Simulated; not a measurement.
# C2H12BNSi2 at 11 levels of theory: results, times and hardware

C2H12BNSi2 (SMILES BN([SiH3])[SiH](C)C) has 18 atoms, and is taken here as neutral and with spin multiplicity 1. A run at the CCSD(T)/def2-SVP level (152 basis functions) needed 27 s, on 4 threads of an Arm Neoverse V1. Every run below took under a minute.

Neighbour distances include: Si–N 1.75 to 1.77 Å, Si–C 1.86 Å, B–N 1.41 Å, Si–H 1.48 to 1.49 Å. Single points, computed with an electronic-structure code. Hardware for each run: 4 threads of an Arm Neoverse V1.

| Method | Basis | Energy (hartree) | Correlation energy (hartree) | HOMO–LUMO gap (eV) | Dipole (D) | Wall time | Notes |
| --- | --- | --- | --- | --- | --- | --- | --- |
| BLYP-D4 | def2-TZVPP (376 functions) | −742.12276 | – | 5.53 | – | 5.5 s |  |
| revPBE-D4 | def2-TZVPP (376 functions) | −742.05546 | – | 5.57 | – | 4.8 s |  |
| B97M-V | def2-TZVPP (376 functions) | −742.05412 | – | 6.08 | – | 20 s |  |
| r²SCAN-D4 | def2-TZVPP (376 functions) | −742.04314 | – | 6.10 | 1.28 | 11 s | also forces |
| HSE06-D4 | def2-TZVPP (376 functions) | −741.72979 | – | 6.91 | – | 8.5 s |  |
| PBE0-D4 | def2-TZVPP (376 functions) | −741.75464 | – | 7.69 | – | 8.5 s |  |
| r²SCANh-D4 | def2-TZVPP (376 functions) | −742.03598 | – | 6.89 | – | 13 s |  |
| B2PLYP | def2-TZVPP (376 functions) | −741.80057 | – | – | – | 15 s | 14 frozen orbitals |
| MP2 | def2-TZVPP (376 functions) | −740.83194 | −0.92206 | – | – | 11 s | 14 frozen orbitals |
| RPA@PBE | def2-TZVPP (376 functions) | −741.47108 | −1.63415 | – | – | 14 s | 14 frozen orbitals |
| CCSD(T) | def2-SVP (152 functions) | −740.37418 | −0.85551 | – | – | 27 s | 14 frozen orbitals |

With matching settings and hardware, B2PLYP/def2-TZVPP took about 2.6 times as long as BLYP-D4/def2-TZVPP, MP2/def2-TZVPP about 1.9 times and RPA@PBE/def2-TZVPP about 2.5 times. No ratio to BLYP-D4/def2-TZVPP is drawn for r²SCAN-D4/def2-TZVPP or CCSD(T)/def2-SVP, since the runs differ in settings.

The CCSD(T)/def2-SVP run was launched with `dft run in.yaml --threads 4 --pin off --events-out ev --progress --plain --max-ram 11315MiB`.

Times are wall-clock times, each measured once on a host shared with other jobs, which makes it rough. The program was a development build of December 2026, and later builds may differ in speed. Unless noted, its times include a search for a lower state from other starts. Results belong to these settings; their convergence is not shown here.
